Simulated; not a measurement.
C5H8BN: results and run times by method

C5H8BN (SMILES BC1CC(C#N)C1) has 15 atoms, and is taken here as neutral and with spin multiplicity 1. A run at the CCSD(T)/def2-SVP level (138 basis functions) took 15 s, on 2 threads of an Intel Xeon 6975P-C (Granite Rapids). Every run below took under a minute.

Neighbour distances include: C–N 1.16 Å, C–C 1.46 to 1.56 Å, B–C 1.55 Å, C–H 1.10 to 1.12 Å. Single points, run with an electronic-structure code. Each run used 2 threads of an Intel Xeon 6975P-C (Granite Rapids).

Method   Basis                       Energy (hartree)  Correlation energy (hartree)  Wall time  Notes
MP2      def2-TZVPP (329 functions)  −274.27452        −1.10390                      9.3 s      7 frozen orbitals
CCSD(T)  def2-SVP (138 functions)    −273.87471        −1.00613                      15 s       7 frozen orbitals

No cost ratio is given, since the runs differ in settings.

Another geometry was used too. Neighbour distances include: C–N 1.14 Å, C–C 1.43 to 1.55 Å, B–C 1.56 Å, C–H 1.09 to 1.10 Å. Single point, run with an electronic-structure code. Settings: def2-SVP (138 functions); no search from other starts. r²SCAN-D4 took 1.4 s on 2 threads of an Intel Xeon 6975P-C (Granite Rapids). Result: energy −274.49501 hartree, HOMO–LUMO gap 5.34 eV.

The CCSD(T)/def2-SVP run was launched with:
    dft run input.yaml --threads 2 --pin off --max-ram 5220MiB --events-out events.jsonl --progress --plain --runs-dir runs

Each time is the wall time of a single run on a shared host, where other jobs can slow it. The times of the program are those of a development build of December 2026. Unless noted, its times include a search for a lower state from other starts. Results belong to these settings; their convergence is not shown here.
